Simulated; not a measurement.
# Timings for Pt15: PBE and r²SCAN

The system is a supercell of composition Pt15. A run at the r²SCAN level (15 atoms, 3×3×3 k mesh) needed 63 s, on 8 threads of an AMD EPYC (Zen 3). Every run below took under five minutes.

Cell: 15 atoms, edges of 6.875 Å, angles of 109.5°, 16.68 Å³ per atom. Single points with forces, run with an electronic-structure code. Settings: no spin polarisation.
- PBE (plane waves to 420 eV with PAW (an earlier set); 6×6×6 mesh): 18 s on one NVIDIA H100 GPU and 2 threads of an AMD EPYC 7R13 (Zen 3); no gap, largest force 0.061 eV/Å
- r²SCAN (plane waves to 500 eV with PAW (an earlier set); 3×3×3 mesh): 63 s on 8 threads of an AMD EPYC (Zen 3); no gap, largest force 0.010 eV/Å
- r²SCAN (plane waves to 500 eV with PAW (an earlier set); 3×3×3 mesh): 3.8 s on one NVIDIA H100 GPU and 2 threads of an AMD EPYC 7R13 (Zen 3); no gap, largest force 0.010 eV/Å

No ratio to PBE is drawn for r²SCAN (CPU) or r²SCAN (GPU), since the runs differ in hardware or settings.

The r²SCAN (CPU) run was launched with `dft run input.yaml --threads 8 --pin off --max-ram 19783MiB --backend cpu --events-out ev --progress --plain --runs-dir out`.

Times are wall-clock times, each measured once on a shared host, where other jobs can slow it. Other jobs may have used the GPU too. The times of the program are those of a development build of December 2026. Results belong to these settings; their convergence is not shown here.
